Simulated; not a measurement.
C18H54Si8: results and run times by method

C18H54Si8 (SMILES C[Si](C)(C)[Si](C)(C)[Si](C)(C)[Si](C)(C)[Si](C)(C)[Si](C)(C)[Si](C)(C)[Si](C)(C)C) has 80 atoms, and is taken here as neutral and with spin multiplicity 3, which need not be its ground state. A run at the PBE0-D4/def2-SVP level (666 basis functions) needed 21 s, on one NVIDIA H100 GPU and 2 threads of an AMD EPYC 7R13 (Zen 3). Every run below took under a minute.

Neighbour distances: Si–Si 2.36 Å, Si–C 1.89 to 1.91 Å, C–H 1.10 Å. Single points, run with an electronic-structure code. Settings: def2-SVP (666 functions); unrestricted; no search from other starts; density fitting. Each one ran with one NVIDIA H100 GPU and 2 threads of an AMD EPYC 7R13 (Zen 3).

Method   Energy (hartree)  Wall time  Notes
PBE-D4   −3031.06121       7.5 s      started from an earlier run
PBE0-D4  −3031.45532       21 s

No cost ratio is given, since the runs differ in settings.

The PBE0-D4 run was launched with:
    dft run in.yaml --threads 2 --pin off --events-out ev --progress --plain --max-ram 32768MiB --backend cuda --devices 0, --max-vram 18GiB

Times are wall-clock times, each measured once on a host shared with other jobs, which makes it rough. Other jobs may have used the GPU too. The times of the program are those of a development build of December 2026. Results belong to these settings; their convergence is not shown here.
